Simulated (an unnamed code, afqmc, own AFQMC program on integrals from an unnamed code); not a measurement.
# HfH2SeOF2 at 8 levels of theory: results, times and hardware

HfH2SeOF2 has 7 atoms, and is taken here as neutral and with spin multiplicity 3, which need not be its ground state.

Neighbour distances include: Hf–Se 2.59 Å, Hf–F 1.91 Å, Hf–O 1.90 Å, Se–H 1.48 Å. The geometry need not be a minimum. Single points, computed with the unnamed code. Settings: unrestricted; core potential.

| Method | Basis | Energy (hartree) | Correlation energy (hartree) | Wall time | Hardware | Notes |
| --- | --- | --- | --- | --- | --- | --- |
| PBE | def2-TZVP (193 functions) | −2725.33779 | – | 14 s | 2 threads, AMD EPYC 7R13 (Zen 3) |  |
| r²SCAN | def2-TZVP (193 functions) | −2725.84041 | – | 28 s | 2 threads, AMD EPYC 7R13 (Zen 3) |  |
| B3LYP | def2-TZVP (193 functions) | −2725.99497 | – | 16 s | 2 threads, AMD EPYC 7R13 (Zen 3) |  |
| PBE0 | def2-TZVP (193 functions) | −2725.37064 | – | 17 s | 2 threads, AMD EPYC 7R13 (Zen 3) |  |
| ωB97M-V | def2-TZVP (193 functions) | −2725.65049 | – | 94 s | 2 threads, AMD EPYC 7R13 (Zen 3) |  |
| B2PLYP | def2-TZVP (193 functions) | −2725.20015 | – | 41 s | 2 threads, AMD EPYC 7R13 (Zen 3) | 21 frozen orbitals |
| CCSD(T) | def2-TZVPP (225 functions) | −2723.54972 | −1.05196 | 30 s | 1 × NVIDIA H100 + 2 threads, AMD EPYC 7R13 (Zen 3) | 21 frozen orbitals |
| CCSD(T) | def2-QZVPP (401 functions) | −2723.69653 | −1.13707 | 92 s | 1 × NVIDIA H100 + 2 threads, AMD EPYC 7R13 (Zen 3) | 21 frozen orbitals |

No ratio to PBE/def2-TZVP is drawn for the higher levels, because of different hardware or settings or searches for a lower state.

The geometry is the same as above. Single point, run with afqmc (an in-house AFQMC program). Settings: def2-TZVP (193 functions); unrestricted; 32 correlated electrons; integrals made beforehand. AFQMC/CISD (phaseless, with the CISD trial state; statistical error 0.51 millihartree) result: energy −2723.52653 hartree.

The AFQMC/CISD/def2-TZVP run was launched with `afqmc ham --method phaseless --trial cisd --walkers 300 --populations 10 --least-time 60 --time-step 0.005 --steps-per-block 50 --equilibration-blocks 40 --max-blocks 4000 --target-error 0.00034 --factor-cut 1e-05 --start spin_pure --seed 2997 --release-times 0.24,0.48,0.8,1.2 --release-step 0.04 --release-every 5 --taylor-order 6`.

Times are wall-clock times, each measured once on a host shared with other jobs, which makes it rough. Other jobs may have used the GPU too. The times of the unnamed code are those of a development build of December 2026. Unless noted, its times include a search for a lower state from other starts. The results hold for the settings shown, and need not be converged.
